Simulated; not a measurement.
# What r²SCAN and CCSD(T) cost for C7H10O

C7H10O (SMILES CC(=O)C(C)C1C=C1) has 18 atoms, and is taken here as neutral and with spin multiplicity 1. A run at the CCSD(T)/def2-SVP level (162 basis functions) finished in 3.3 min, on 2 threads of an AMD EPYC (Zen 3). Every run below took under five minutes.

Neighbour distances: C–O 1.22 Å, C–C 1.31 to 1.54 Å, C–H 1.10 to 1.11 Å. Single points, run with an electronic-structure code. Hardware for each run: 2 threads of an AMD EPYC (Zen 3).
- MP2 (def2-TZVPP, 388 functions; 8 frozen orbitals): 86 s; energy −347.17564 hartree, correlation energy −1.38702 hartree
- CCSD(T) (def2-SVP, 162 functions; 8 frozen orbitals): 3.3 min; energy −346.65458 hartree, correlation energy −1.25048 hartree

No cost ratio is given, since the runs differ in settings.

Another geometry was used too. Neighbour distances: C–O 1.20 Å, C–C 1.30 to 1.53 Å, C–H 1.06 to 1.09 Å. Single point, computed with an electronic-structure code. Settings: def2-SVP (162 functions); no search from other starts. r²SCAN-D4 took 6.6 s on 2 threads of an AMD EPYC (Zen 3). Result: energy −347.43164 hartree, HOMO–LUMO gap 4.47 eV.

The CCSD(T)/def2-SVP run was launched with `dft run input.yaml --threads 2 --pin off --max-ram 5220MiB --events-out events.jsonl --progress --plain --runs-dir runs`.

Each time is the wall time of a single run on a host shared with other jobs, which makes it rough. The times of the program are those of a development build of December 2026. Unless noted, its times include a search for a lower state from other starts. Results belong to these settings; their convergence is not shown here.
